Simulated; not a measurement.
ScSi2NH8O2: results and run times by method

ScSi2NH8O2 has 14 atoms, and is taken here with a charge of +1 and with spin multiplicity 2. A run at the CCSD(T)/def2-TZVPP level (353 basis functions) finished in 2.7 min, on one NVIDIA H100 GPU and 2 threads of an AMD EPYC 7R13 (Zen 3).

Neighbour distances include: Sc–O 1.90 Å, Sc–N 1.97 Å, Si–O 1.63 Å, Si–H 1.49 Å. Single points, run with an electronic-structure code. Settings: unrestricted. Hardware for each run: one NVIDIA H100 GPU and 2 threads of an AMD EPYC 7R13 (Zen 3).

Method     Basis                       Energy (hartree)  Correlation energy (hartree)  Wall time  Notes
PBE-D4     def2-TZVPP (353 functions)  −1548.99147       –                             27 s
r²SCAN-D4  def2-TZVPP (353 functions)  −1549.55211       –                             21 s
B3LYP-D4   def2-TZVPP (353 functions)  −1549.81660       –                             28 s
PBE0-D4    def2-TZVPP (353 functions)  −1549.06508       –                             19 s
ωB97M-V    def2-TZVPP (353 functions)  −1549.55220       –                             16 s
B2PLYP     def2-TZVPP (353 functions)  −1549.18619       –                             13 s       18 frozen orbitals
MP2        def2-QZVPP (644 functions)  −1547.90119       −1.29191                      21 s       18 frozen orbitals
CCSD(T)    def2-TZVPP (353 functions)  −1547.85536       −1.28931                      2.7 min    18 frozen orbitals

No ratio to PBE-D4/def2-TZVPP is drawn for the higher levels, because of different settings or searches for a lower state.

The CCSD(T)/def2-TZVPP run was launched with:
    dft run in.yaml --threads 2 --pin off --events-out ev --progress --plain --max-ram 32768MiB --backend cuda --devices 0, --max-vram 18GiB

Each time is the wall time of a single run on a host shared with other jobs, which makes it rough. Other jobs may have used the GPU too. The times of the program are those of a development build of December 2026. Unless noted, its times include a search for a lower state from other starts. The results hold for the settings shown, and need not be converged.
